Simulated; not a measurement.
# Cd2Zn3S5: results and run times by method

The system is a crystal of composition Cd2Zn3S5. A run at the r²SCAN level (10 atoms, 10×10×10 k mesh) took 12 min, on 4 threads of an Intel Xeon at 2.5 GHz (Skylake/Cascade Lake).

Cell: 10 atoms, space group I-4m2, edges of 14.513 Å, angles of 164.3°, 164.3° and 22.3°, 22.36 Å³ per atom. Single points with forces, stress, bands on a path, DOS, Bader charges, populations and fields on a grid, computed with an electronic-structure code. Settings: a 10×10×10 k mesh; no spin polarisation. Each one ran with 4 threads of an Intel Xeon at 2.5 GHz (Skylake/Cascade Lake).

| Method | Basis | Gap (eV) | Pressure (GPa) | Largest force (eV/Å) | Wall time |
| --- | --- | --- | --- | --- | --- |
| PBE | PAW, 420 eV | 1.45 | 0.0 | 0.008 | 5.9 min |
| r²SCAN | PAW, 500 eV | 1.93 | −1.8 | 0.032 | 12 min |

No ratio is drawn from the two times, since the runs differ in settings.

The r²SCAN run was launched with `dft run input.yaml --threads 4 --pin off --max-ram 8192MiB --backend cpu --events-out ev --progress --plain --runs-dir out`.

Times are wall-clock times, each measured once on a shared host, where other jobs can slow it. The program was a development build of December 2026, and later builds may differ in speed. Gaps are read on the k mesh, which can miss the band edges. The results hold for the settings shown, and need not be converged.
